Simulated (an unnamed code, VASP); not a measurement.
# What PBE and HSE06 cost for NaSi15C16

The system is a supercell of composition NaSi15C16 with a charge of −1 per cell. A run at the HSE06 level (32 atoms, 1×1×1 shifted k mesh) needed 2.9 min in VASP, with 1 MPI rank on an Intel Xeon.

Cell: 32 atoms, edges of 6.188, 6.188 and 10.129 Å, angles of 90°, 90° and 120°, 10.50 Å³ per atom. Single points with forces and stress, computed with VASP 6.6.1. Settings: no spin polarisation.

| Method | Basis | k mesh | Largest force (eV/Å) | Wall time | Hardware | Notes |
| --- | --- | --- | --- | --- | --- | --- |
| PBE | PAW (C, Na_pv, Si), 520 eV | 1×1×1 | 2.290 | 45 s | 1 MPI rank, AMD EPYC (Zen 5) |  |
| r²SCAN | PAW (C, Na_pv, Si), 580 eV | 1×1×1 shifted | 0.275 | 3.2 min | 1 MPI rank, Intel Xeon | symmetry off |
| HSE06 | PAW (C, Na_pv, Si), 520 eV | 1×1×1 shifted | 0.215 | 2.9 min | 1 MPI rank, Intel Xeon | PRECFOCK = Fast; symmetry off |

No ratio to PBE is drawn for r²SCAN or HSE06, since the runs differ in hardware and settings. The times of r²SCAN and HSE06 include a first step with PBE, which took 62 s and 52 s.

Another structure of this composition: 32 atoms, edges of 7.586 Å, angles of 109.5°, 10.50 Å³ per atom. Single points with forces, run with the unnamed code. Settings: a 1×1×1 shifted k mesh; no spin polarisation. Each run used one NVIDIA H100 GPU and 2 threads of an AMD EPYC 7R13 (Zen 3).

| Method | Basis | Gap (eV) | Largest force (eV/Å) |
| --- | --- | --- | --- |
| LDA | PAW (an earlier set), 420 eV | none | 0.065 |
| r²SCAN | PAW (an earlier set), 500 eV | none | 0.114 |

Each step of the HSE06 run was launched with `mpirun -np 1 vasp_std > vasp.out`.

Each time is the wall time of a single run on a host shared with other jobs, which makes it rough. The 1×1×1 mesh is coarse, and a denser one would cost more. The results hold for the settings shown, and need not be converged.
